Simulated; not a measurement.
# Timings for Al15N16: PBE, HSE06 and more

The system is a supercell of composition Al15N16 with a charge of −3 per cell. A run at the HSE06 level (31 atoms, 1×1×1 shifted k mesh) took 23 s, on one NVIDIA H100 GPU and 2 threads of an AMD EPYC 7R13 (Zen 3).

Cell: 31 atoms, edges of 6.260, 6.260 and 10.036 Å, angles of 90°, 90° and 120°, 10.99 Å³ per atom. Single points with forces, computed with an electronic-structure code. Settings: no spin polarisation. Each run used one NVIDIA H100 GPU and 2 threads of an AMD EPYC 7R13 (Zen 3).

| Method | Basis | k mesh | Gap (eV) | Largest force (eV/Å) | Wall time |
| --- | --- | --- | --- | --- | --- |
| LDA | PAW, 420 eV | 1×1×1 shifted | 3.94 | 0.280 | 8.0 s |
| PBE | PAW, 420 eV | 2×2×2 shifted | 3.69 | 0.447 | 12 s |
| r²SCAN | PAW, 500 eV | 1×1×1 shifted | 4.63 | 0.278 | 5.0 s |
| HSE06 | PAW, 420 eV | 1×1×1 shifted | 5.37 | 0.259 | 23 s |

No ratio to PBE is drawn for r²SCAN or HSE06, since the runs differ in settings. From LDA to HSE06 the gap goes from 3.94 to 5.37 eV.

Each time is the wall time of a single run on a shared host, where other jobs can slow it. Other jobs may have used the GPU too. The program was a development build of December 2026, and later builds may differ in speed. Gaps lie between the cell's highest filled and lowest empty level on the k mesh. The 1×1×1 mesh is coarse, and a denser one would cost more. Results belong to these settings; their convergence is not shown here.
